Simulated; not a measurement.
How long does B3LYP take for CH5AlF2?

CH5AlF2 has 9 atoms, and is taken here as neutral and with spin multiplicity 1. A geometry optimisation at the B3LYP-D4/6-31G* level (74 basis functions) finished in 34 s, on 1 thread of an Arm Neoverse V1.

Neighbour distances at the start: Al–F 1.65 to 1.68 Å, Al–C 1.94 Å, C–H 1.09 to 1.10 Å, H–H 0.71 Å. No bond of normal length joins CH3AlF2 and H2, which come within 2.13 Å. Geometry optimisation, computed with an electronic-structure code. Settings: 6-31G* (74 functions). B3LYP-D4 took 34 s on 1 thread of an Arm Neoverse V1. Result: energy −483.37213 hartree, dipole 2.13 D.

Neighbour distances at the start: Al–F 1.66 Å, Al–C 1.96 Å, C–H 1.10 Å, H–H 0.72 Å. No bond of normal length joins CH3AlF2 and H2, which come within 2.27 Å. Geometry optimisation, run with an electronic-structure code. Settings: def2-SVP (85 functions). r²SCAN took 49 s on 2 threads of an Arm Neoverse V1. Result: energy −482.95921 hartree, dipole 2.33 D.

The B3LYP-D4/6-31G* run was launched with:
    dft run input.yaml --threads 1 --pin off --max-ram 2048MiB --backend cpu --events-out ev --progress --plain --runs-dir out

Each time is the wall time of a single run on a shared host, where other jobs can slow it. The program was a development build of December 2026, and later builds may differ in speed. Unless noted, its times include a search for a lower state from other starts. The results hold for the settings shown, and need not be converged.
